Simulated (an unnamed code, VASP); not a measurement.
# How long does r²SCAN take for HfTe3?

The system is a crystal of composition HfTe3. A run at the r²SCAN level (4 atoms, 10×10×10 k mesh) took 3.4 min in VASP, with 1 MPI rank on an Intel Xeon.

Starting cell: 4 atoms, space group Pm-3m, edges of 4.742 Å, angles of 90°, 26.65 Å³ per atom. Relaxation of cell and atoms, computed with the unnamed code. Settings: plane waves to 420 eV with PAW; a 10×10×10 k mesh; no spin polarisation; PBE. Result: relaxed volume 26.59 Å³/atom, no gap.

Another cell: 4 atoms, space group Pm-3m, edges of 4.733 Å, angles of 90°, 26.50 Å³ per atom. Single point with fields on a grid, computed with VASP 6.6.1. Settings: plane waves to 550 eV with PAW (Hf_pv, Te); a 10×10×10 k mesh; no spin polarisation. r²SCAN took 3.4 min with 1 MPI rank on an Intel Xeon. Result: no gap, pressure −0.2 GPa.

The time of r²SCAN includes a first step with PBE, which took 58 s.

Each step of the r²SCAN run was launched with `mpirun -np 1 vasp_std > vasp.out`.

Each time is the wall time of a single run on a shared host, where other jobs can slow it. The unnamed code was a development build of December 2026. Results belong to these settings; their convergence is not shown here.
